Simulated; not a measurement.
# Timings for CuZn2: PBE, CCSD(T) and more

CuZn2 has 3 atoms, and is taken here as neutral and with spin multiplicity 2. A run at the CCSD(T)/def2-TZVP level (141 basis functions) took 17 s, on 4 threads of an Arm Neoverse V1, building on an earlier run.

Neighbour distances: Cu–Zn 2.47 Å. Single points, run with an electronic-structure code. Settings: unrestricted; no search from other starts. Hardware for each run: 4 threads of an Arm Neoverse V1.

| Method | Basis | Energy (hartree) | Correlation energy (hartree) | Wall time | Notes |
| --- | --- | --- | --- | --- | --- |
| PBE-D4 | def2-TZVP (141 functions) | −5198.55714 | – | 2.7 s | started from an earlier run; also forces |
| r²SCAN-D4 | def2-TZVP (141 functions) | −5199.27118 | – | 6.5 s | started from an earlier run |
| HF | 6-31G (81 functions) | −5193.55636 | – | 1.6 s |  |
| B3LYP-D4 | def2-TZVP (141 functions) | −5199.48515 | – | 4.3 s | started from an earlier run |
| PBE0-D4 | def2-TZVP (141 functions) | −5198.57521 | – | 4.6 s | started from an earlier run |
| ωB97M-V | def2-TZVP (141 functions) | −5199.02451 | – | 15 s | started from an earlier run |
| B2PLYP | def2-TZVP (141 functions) | −5198.40443 | – | 6.0 s | 27 frozen orbitals; started from an earlier run |
| RPA@PBE | def2-TZVP (141 functions) | −5195.97721 | −1.56302 | 4.0 s | 27 frozen orbitals; started from an earlier run |
| CCSD(T) | def2-TZVP (141 functions) | −5195.69352 | −1.16293 | 17 s | 27 frozen orbitals; started from an earlier run |

No ratio to PBE-D4/def2-TZVP is drawn for the higher levels, since the runs differ in settings.

The CCSD(T)/def2-TZVP run was launched with `dft run in.yaml --threads 4 --pin off --events-out ev --progress --plain --max-ram 3916MiB`.

Each time is the wall time of a single run on a shared host, where other jobs can slow it. The program was a development build of December 2026, and later builds may differ in speed. Results belong to these settings; their convergence is not shown here.
